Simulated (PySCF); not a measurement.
# C5H8F4O: results and run times by method

C5H8F4O (SMILES CC(F)OCCC(F)(F)F) has 18 atoms, and is taken here as neutral and with spin multiplicity 1. An NMR calculation at the PBE0/pcSseg-1 level (210 basis functions) needed 41 s in PySCF, on 1 thread of an Arm Neoverse V1. Every run below took under five minutes.

Neighbour distances: C–F 1.33 to 1.39 Å, C–O 1.37 to 1.41 Å, C–C 1.50 to 1.52 Å, C–H 1.10 to 1.11 Å. NMR calculations, computed with PySCF 2.14.0 (with in-house routines). Settings: pcSseg-1 (210 functions); density fitting. Each one ran with 1 thread of an Arm Neoverse V1.

| Method | Mean C shielding (ppm) | Mean H shielding (ppm) | HOMO–LUMO gap (eV) | Wall time | Notes |
| --- | --- | --- | --- | --- | --- |
| CAM-B3LYP | 106.2 | 28.66 | 12.23 | 66 s |  |
| PBE0 | 109.5 | 28.48 | 10.14 | 41 s | continuum solvent, chloroform |

No ratio is drawn from the two times, since the runs differ in settings.

Each time is the wall time of a single run on a host shared with other jobs, which makes it rough. Results belong to these settings; their convergence is not shown here.
